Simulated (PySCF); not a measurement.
# How long does PBE0 take for C5H8FNOS?

C5H8FNOS (SMILES CC(F)S(=O)CCC#N) has 17 atoms, and is taken here as neutral and with spin multiplicity 1. An NMR calculation at the PBE0/pcSseg-1 level (200 basis functions) finished in 82 s in PySCF, on 1 thread of an AMD EPYC. Every run below took under five minutes.

Neighbour distances include: S–O 1.46 Å, C–S 1.86 to 1.90 Å, C–F 1.37 Å, C–N 1.14 Å. NMR calculations, computed with PySCF 2.14.0 (with in-house routines). Settings: density fitting.

| Method | Basis | Mean C shielding (ppm) | Mean H shielding (ppm) | HOMO–LUMO gap (eV) | Wall time | Hardware | Notes |
| --- | --- | --- | --- | --- | --- | --- | --- |
| BLYP | pcseg-1 (170 functions) | 127.9 | 29.24 | 4.97 | 46 s | 1 thread, Arm Neoverse V1 | also field gradients and a triplet excitation |
| PBE0 | pcSseg-1 (200 functions) | 126.4 | 29.00 | 7.30 | 82 s | 1 thread, AMD EPYC |  |

No ratio is drawn from the two times, since the runs differ in hardware and settings.

Times are wall-clock times, each measured once on a shared host, where other jobs can slow it. The results hold for the settings shown, and need not be converged.
